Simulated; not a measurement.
# C6H12O at 11 levels of theory: results, times and hardware

C6H12O (SMILES CC(=O)CC(C)C) has 19 atoms, and is taken here as neutral and with spin multiplicity 1. A run at the CCSD(T)/def2-TZVPP level (385 basis functions) took 28 s, on one NVIDIA H100 GPU and 2 threads of an AMD EPYC 7R13 (Zen 3).

Neighbour distances: C–O 1.21 Å, C–C 1.51 to 1.52 Å, C–H 1.09 to 1.10 Å. Single points, computed with an electronic-structure code. Each one ran with one NVIDIA H100 GPU and 2 threads of an AMD EPYC 7R13 (Zen 3).

| Method | Basis | Energy (hartree) | Correlation energy (hartree) | HOMO–LUMO gap (eV) | Dipole (D) | Wall time | Notes |
| --- | --- | --- | --- | --- | --- | --- | --- |
| LDA | def2-TZVPP (385 functions) | −308.44389 | – | 4.01 | – | 11 s |  |
| BLYP-D4 | def2-TZVPP (385 functions) | −311.09685 | – | 4.12 | – | 11 s |  |
| B97M-V | def2-TZVPP (385 functions) | −311.20387 | – | 4.93 | – | 13 s |  |
| r²SCAN-D4 | def2-TZVPP (385 functions) | −311.03419 | – | 4.64 | 2.61 | 12 s | also forces |
| HSE06-D4 | def2-TZVPP (385 functions) | −310.83548 | – | 6.05 | – | 12 s |  |
| PBE0-D4 | def2-TZVPP (385 functions) | −310.85476 | – | 6.85 | – | 11 s |  |
| r²SCAN0-D4 | def2-TZVPP (385 functions) | −311.00375 | – | 7.21 | – | 12 s |  |
| PBE-QIDH | def2-TZVPP (385 functions) | −310.80123 | – | – | – | 13 s | 7 frozen orbitals |
| MP2 | def2-QZVPP (759 functions) | −310.54792 | −1.34669 | – | – | 17 s | 7 frozen orbitals |
| RPA@PBE | def2-TZVPP (385 functions) | −311.19558 | −2.07932 | – | – | 13 s | 7 frozen orbitals |
| CCSD(T) | def2-TZVPP (385 functions) | −310.56517 | −1.37826 | – | – | 28 s | 7 frozen orbitals |

No ratio to LDA/def2-TZVPP is drawn for the higher levels, because of different settings or a GPU on a shared host. A busy host probably lengthened these runs.

The CCSD(T)/def2-TZVPP run was launched with `dft run in.yaml --threads 2 --pin off --events-out ev --progress --plain --max-ram 32768MiB --backend cuda --devices 0, --max-vram 18GiB`.

Times are wall-clock times, each measured once on a shared host, where other jobs can slow it. Other jobs may have used the GPU too. The times of the program are those of a development build of December 2026. Unless noted, its times include a search for a lower state from other starts. Results belong to these settings; their convergence is not shown here.
